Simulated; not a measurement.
# How long does PBE-QIDH take for C6H6N4Ni?

C6H6N4Ni has 17 atoms, and is taken here with a charge of +1 and with spin multiplicity 2. A run at the PBE-QIDH/def2-TZVP level (391 basis functions) finished in 8.5 s, on one NVIDIA H100 GPU and 2 threads of an AMD EPYC 7R13 (Zen 3), building on an earlier run. Every run below took under a minute.

Neighbour distances: Ni–C 1.81 to 1.87 Å, C–N 1.18 to 1.41 Å, C–H 1.11 Å. Single points, computed with an electronic-structure code. Settings: def2-TZVP (391 functions); unrestricted; no search from other starts. Each one ran with one NVIDIA H100 GPU and 2 threads of an AMD EPYC 7R13 (Zen 3).

| Method | Energy (hartree) | Wall time | Notes |
| --- | --- | --- | --- |
| PBE-D4 | −1958.66566 | 16 s | started from an earlier run |
| r²SCAN-D4 | −1959.15303 | 12 s | started from an earlier run |
| HF | −1955.12037 | 5.5 s | started from an earlier run |
| PBE0-D4 | −1958.61770 | 40 s |  |
| r²SCAN0-D4 | −1958.99420 | 7.0 s | started from an earlier run |
| PBE-QIDH | −1958.34213 | 8.5 s | 15 frozen orbitals; started from an earlier run |

No ratio to PBE-D4 is drawn for the higher levels, because of different settings or a start from an earlier run. ⟨S²⟩ of the unrestricted determinant reaches 1.10, against 0.75 for a pure spin state.

The PBE-QIDH run was launched with `dft run in.yaml --threads 2 --pin off --events-out ev --progress --plain --max-ram 22528MiB --backend cuda --devices 0, --max-vram 18GiB`.

Times are wall-clock times, each measured once on a host shared with other jobs, which makes it rough. Other jobs may have used the GPU too. The times of the program are those of a development build of December 2026. Results belong to these settings; their convergence is not shown here.
